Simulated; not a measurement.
# C2H3BClF at 11 levels of theory: results, times and hardware

C2H3BClF (SMILES FC1BC1Cl) has 8 atoms, and is taken here as neutral and with spin multiplicity 1. A run at the CCSD(T)/def2-TZVPP level (208 basis functions) needed 98 s, on 2 threads of an Arm Neoverse V2. Every run below took under five minutes.

Neighbour distances include: C–Cl 1.75 Å, C–F 1.36 Å, C–C 1.49 Å, B–C 1.54 Å. Single points, computed with an electronic-structure code. Each run used 2 threads of an Arm Neoverse V2.

| Method | Basis | Energy (hartree) | Correlation energy (hartree) | HOMO–LUMO gap (eV) | Dipole (D) | Wall time | Notes |
| --- | --- | --- | --- | --- | --- | --- | --- |
| LDA | def2-TZVPP (208 functions) | −659.79562 | – | 2.74 | – | 1.4 s |  |
| BLYP-D4 | def2-TZVPP (208 functions) | −662.87069 | – | 2.94 | – | 2.4 s |  |
| B97M-V | def2-TZVPP (208 functions) | −662.77634 | – | 3.60 | – | 10 s |  |
| r²SCAN-D4 | def2-TZVPP (208 functions) | −662.78201 | – | 3.50 | 1.59 | 5.5 s | also forces |
| HSE06-D4 | def2-TZVPP (208 functions) | −662.52866 | – | 4.46 | – | 3.3 s |  |
| PBE0-D4 | def2-TZVPP (208 functions) | −662.54705 | – | 5.25 | – | 3.1 s |  |
| r²SCAN0-D4 | def2-TZVPP (208 functions) | −662.75620 | – | 5.61 | – | 5.5 s |  |
| B2PLYP | def2-TZVPP (208 functions) | −662.63476 | – | – | – | 6.0 s | 9 frozen orbitals |
| MP2 | def2-QZVPP (388 functions) | −662.05151 | −0.92270 | – | – | 20 s | 9 frozen orbitals |
| RPA@PBE | def2-TZVPP (208 functions) | −662.42364 | −1.37024 | – | – | 6.0 s | 9 frozen orbitals |
| CCSD(T) | def2-TZVPP (208 functions) | −662.03233 | −0.92509 | – | – | 98 s | 9 frozen orbitals |

At the same numerical settings on the same kind of machine, B2PLYP/def2-TZVPP took about 4.5 times as long as LDA/def2-TZVPP, RPA@PBE/def2-TZVPP about 4.5 times and CCSD(T)/def2-TZVPP about 73 times. No ratio to LDA/def2-TZVPP is drawn for r²SCAN-D4/def2-TZVPP or MP2/def2-QZVPP, since the runs differ in settings.

The CCSD(T)/def2-TZVPP run was launched with `dft run in.yaml --threads 2 --pin off --events-out ev --progress --plain --max-ram 4352MiB`.

Times are wall-clock times, each measured once on a shared host, where other jobs can slow it. The times of the program are those of a development build of December 2026. Unless noted, its times include a search for a lower state from other starts. The results hold for the settings shown, and need not be converged.
